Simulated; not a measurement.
# Timings for Mg15CdO16: r²SCAN and HSE06

The system is a periodic cell of composition Mg15CdO16. A run at the HSE06 level (64 atoms, 1×1×1 shifted k mesh) finished in 29 s, on one NVIDIA H100 GPU and 2 threads of an AMD EPYC 7R13 (Zen 3). Every run below took under a minute.

Cell: 64 atoms, space group P1, edges of 8.494 Å, angles of 90°, 9.58 Å³ per atom. Single points with forces, populations and analysis of states, run with an electronic-structure code. Settings: a 1×1×1 shifted k mesh; no spin polarisation; symmetry off. Hardware for each run: one NVIDIA H100 GPU and 2 threads of an AMD EPYC 7R13 (Zen 3).
- r²SCAN (plane waves to 500 eV with PAW): 8.1 s; gap 5.34 eV, largest force 2.201 eV/Å
- HSE06 (plane waves to 420 eV with PAW): 29 s; gap 6.31 eV, largest force 2.186 eV/Å

No ratio is drawn from the two times, since the runs differ in settings. The forces show that the atoms are well away from equilibrium.

The HSE06 run was launched with `dft run in.yaml --threads 2 --pin off --max-ram 30400MiB --runs-dir r --events-out ev --progress --plain --backend cuda --devices 0, --max-vram 18GiB`.

Times are wall-clock times, each measured once on a shared host, where other jobs can slow it. Other jobs may have used the GPU too. The program was a development build of December 2026, and later builds may differ in speed. Gaps are read on the k mesh, which can miss the band edges. The 1×1×1 mesh is coarse, and a denser one would cost more. The results hold for the settings shown, and need not be converged.
